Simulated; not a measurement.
How long does r²SCAN take for Si2NH3?

Si2NH3 (SMILES [NH-][Si]=[SiH2]) has 6 atoms, and is taken here with a charge of −1 and with spin multiplicity 2. A run at the r²SCAN-D4/def2-SVPD level (92 basis functions) took 3.3 s, on 2 threads of an Arm Neoverse V2. Every run below took under ten seconds.

Neighbour distances: Si–Si 2.24 Å, Si–N 1.64 Å, Si–H 1.53 Å, N–H 1.02 Å. Single points, computed with an electronic-structure code. Settings: unrestricted. Each one ran with 2 threads of an Arm Neoverse V2.

Method     Basis                     Energy (hartree)  Wall time  Notes
r²SCAN-D4  def2-SVPD (92 functions)  −635.20591        3.3 s      no search from other starts
HF         STO-3G (26 functions)     −626.40286        0.28 s

No cost ratio is given, since the runs differ in settings. The highest filled level lies above zero in at least one run, where the extra charge is then held only by the finite basis. ⟨S²⟩ of the unrestricted determinant reaches 1.29, against 0.75 for a pure spin state.

The r²SCAN-D4/def2-SVPD run was launched with:
    dft run input.yaml --threads 2 --pin off --max-ram 4350MiB --events-out events.jsonl --progress --plain --runs-dir runs

Times are wall-clock times, each measured once on a host shared with other jobs, which makes it rough. The program was a development build of December 2026, and later builds may differ in speed. Unless noted, its times include a search for a lower state from other starts. Results belong to these settings; their convergence is not shown here.
